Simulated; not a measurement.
# What HF and r²SCAN cost for BSiN2H7

BSiN2H7 (SMILES BNN[SiH3]) has 11 atoms, and is taken here as neutral and with spin multiplicity 1. A run at the r²SCAN-D4/def2-SVP level (95 basis functions) finished in 1.6 s, on 2 threads of an Arm Neoverse V2.

Neighbour distances include: Si–N 1.73 Å, N–N 1.41 Å, B–N 1.37 Å, Si–H 1.46 to 1.47 Å. Single points, computed with an electronic-structure code. Each run used 2 threads of an Arm Neoverse V2.

| Method | Basis | Energy (hartree) | HOMO–LUMO gap (eV) | Wall time | Notes |
| --- | --- | --- | --- | --- | --- |
| r²SCAN-D4 | def2-SVP (95 functions) | −427.74300 | 5.11 | 1.6 s | no search from other starts |
| HF | STO-3G (31 functions) | −421.54319 | – | 0.14 s |  |

No cost ratio is given, since the runs differ in settings.

The r²SCAN-D4/def2-SVP run was launched with `dft run input.yaml --threads 2 --pin off --max-ram 4350MiB --events-out events.jsonl --progress --plain --runs-dir runs`.

Each time is the wall time of a single run on a host shared with other jobs, which makes it rough. The program was a development build of December 2026, and later builds may differ in speed. Unless noted, its times include a search for a lower state from other starts. Results belong to these settings; their convergence is not shown here.
